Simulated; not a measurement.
# What PBE and PBE0 cost for C3H9In

C3H9In has 13 atoms, and is taken here as neutral and with spin multiplicity 3, which need not be its ground state. A run at the PBE0-D4/def2-TZVP level (197 basis functions) took 15 s, on 4 threads of an AMD EPYC 7R43 (Zen 3). Every run below took under a minute.

Neighbour distances: In–C 2.18 Å, C–H 1.10 Å. Single points, computed with an electronic-structure code. Settings: def2-TZVP (197 functions); unrestricted; no search from other starts; core potential. Each one ran with 4 threads of an AMD EPYC 7R43 (Zen 3).

| Method | Energy (hartree) | Wall time | Notes |
| --- | --- | --- | --- |
| PBE-D4 | −309.56977 | 7.0 s | started from an earlier run |
| r²SCAN-D4 | −309.73338 | 18 s | started from an earlier run |
| PBE0-D4 | −309.58464 | 15 s |  |

No ratio to PBE-D4 is drawn for r²SCAN-D4 or PBE0-D4, because of different settings or a start from an earlier run.

The PBE0-D4 run was launched with `dft run in.yaml --threads 4 --pin off --events-out ev --progress --plain --max-ram 3916MiB`.

Each time is the wall time of a single run on a host shared with other jobs, which makes it rough. The program was a development build of December 2026, and later builds may differ in speed. Results belong to these settings; their convergence is not shown here.
